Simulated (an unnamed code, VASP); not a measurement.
# Al4BiSb3 at 4 levels of theory: results, times and hardware

The system is a crystal of composition Al4BiSb3. A run at the HSE06 level (8 atoms, 2×2×2 k mesh) finished in 20 s in the unnamed code, on one NVIDIA H100 GPU and 2 threads of an AMD EPYC 7R13 (Zen 3).

Cell: 8 atoms, space group P-43m, edges of 6.222 Å, angles of 90°, 30.11 Å³ per atom. Single points with forces, stress and bands on a path, computed with the unnamed code. Settings: no spin polarisation.
- PBE (plane waves to 420 eV with PAW; 4×4×4 mesh; also fields on a grid): 13 s on 2 threads of an AMD EPYC 7R13 (Zen 3); gap 0.82 eV, pressure 1.2 GPa, largest force 0.026 eV/Å
- r²SCAN (plane waves to 500 eV with PAW; 4×4×4 mesh): 8.6 s on 2 threads of an AMD EPYC 7R13 (Zen 3); gap 1.16 eV, pressure 0.0 GPa, largest force 0.005 eV/Å
- HSE06 (plane waves to 420 eV with PAW; 2×2×2 mesh): 20 s on one NVIDIA H100 GPU and 2 threads of an AMD EPYC 7R13 (Zen 3); gap 1.43 eV, pressure 0.0 GPa, largest force 0.026 eV/Å
- PBE0 (plane waves to 420 eV with PAW; 2×2×2 mesh): 18 s on one NVIDIA H100 GPU and 2 threads of an AMD EPYC 7R13 (Zen 3); gap 2.08 eV, pressure −0.2 GPa, largest force 0.026 eV/Å

No ratio to PBE is drawn for r²SCAN, HSE06 or PBE0, since the runs differ in hardware or settings.

Starting cell: 8 atoms, space group P-43m, edges of 6.274 Å, angles of 90°, 30.87 Å³ per atom. Relaxation of cell and atoms, run with VASP 6.6.1. Settings: plane waves to 550 eV with PAW (Al, Bi_d, Sb); a 4×4×4 k mesh; no spin polarisation. r²SCAN result: relaxed volume 30.16 Å³/atom, gap 1.14 eV.

r²SCAN includes a first relaxation with PBE.

Each step of the r²SCAN (VASP) run was launched with `mpirun -np 1 vasp_std > vasp.out`.

Each time is the wall time of a single run on a shared host, where other jobs can slow it. Other jobs may have used the GPU too. The times of the unnamed code are those of a development build of December 2026. Gaps are read on the k mesh, which can miss the band edges. The results hold for the settings shown, and need not be converged.
